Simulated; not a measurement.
# How long does CCSD(T) take for AgO?

AgO has 2 atoms, and is taken here with a charge of +1 and with spin multiplicity 3, which need not be its ground state. A run at the CCSD(T)/def2-QZVPP level (145 basis functions) finished in 12 s, on one NVIDIA H100 GPU and 2 threads of an AMD EPYC 7R13 (Zen 3).

Neighbour distances: Ag–O 1.96 Å. Single points, run with an electronic-structure code. Settings: def2-SVP (45 functions); unrestricted; core potential. Each one ran with 1 thread of an AMD EPYC.

| Method | Energy (hartree) | Correlation energy (hartree) | Wall time | Notes |
| --- | --- | --- | --- | --- |
| LDA | −220.85311 | – | 3.4 s |  |
| PBE | −221.60567 | – | 4.3 s |  |
| r²SCAN | −221.68724 | – | 13 s |  |
| HF | −220.54930 | – | 2.1 s |  |
| B3LYP | −221.72288 | – | 6.5 s |  |
| PBE0 | −221.59088 | – | 3.5 s |  |
| ωB97M-V | −221.58803 | – | 13 s |  |
| B2PLYP | −221.40059 | – | 5.5 s | 5 frozen orbitals |
| MP2 | −220.96258 | −0.41328 | 2.9 s | no frozen orbitals; also forces |
| RPA@PBE | −221.01184 | −0.53194 | 11 s | 5 frozen orbitals |
| CCSD(T) | −220.89165 | −0.34235 | 14 s | 5 frozen orbitals |
| CCSDT(Q) | −220.89225 | −0.34294 | 2.2 min | 5 frozen orbitals |

No ratio to PBE is drawn for the higher levels, because of different settings or searches for a lower state. CCSDT(Q) lies 0.60 millihartree below CCSD(T). A busy host probably lengthened the run of HF.

Another geometry was used too. Neighbour distances: Ag–O 2.00 Å. Single points, computed with an electronic-structure code. Settings: def2-QZVPP (145 functions); unrestricted; core potential. Hardware for each run: one NVIDIA H100 GPU and 2 threads of an AMD EPYC 7R13 (Zen 3).

| Method | Energy (hartree) | Correlation energy (hartree) | Wall time | Notes |
| --- | --- | --- | --- | --- |
| PBE | −221.74353 | – | 11 s |  |
| B97M-V | −221.77847 | – | 13 s |  |
| PBE0 | −221.72804 | – | 3.1 s |  |
| B2PLYP | −221.61158 | – | 3.2 s | 5 frozen orbitals |
| CCSD(T) | −221.25330 | −0.56332 | 12 s | 5 frozen orbitals |

No ratio to PBE is drawn for the higher levels, because of searches for a lower state.

The CCSD(T)/def2-QZVPP run was launched with `dft run in.yaml --threads 2 --pin off --events-out ev --progress --plain --max-ram 16896MiB --backend cuda --devices 0, --max-vram 18GiB`.

Each time is the wall time of a single run on a shared host, where other jobs can slow it. Other jobs may have used the GPU too. The times of the program are those of a development build of December 2026. Unless noted, its times include a search for a lower state from other starts. The results hold for the settings shown, and need not be converged.
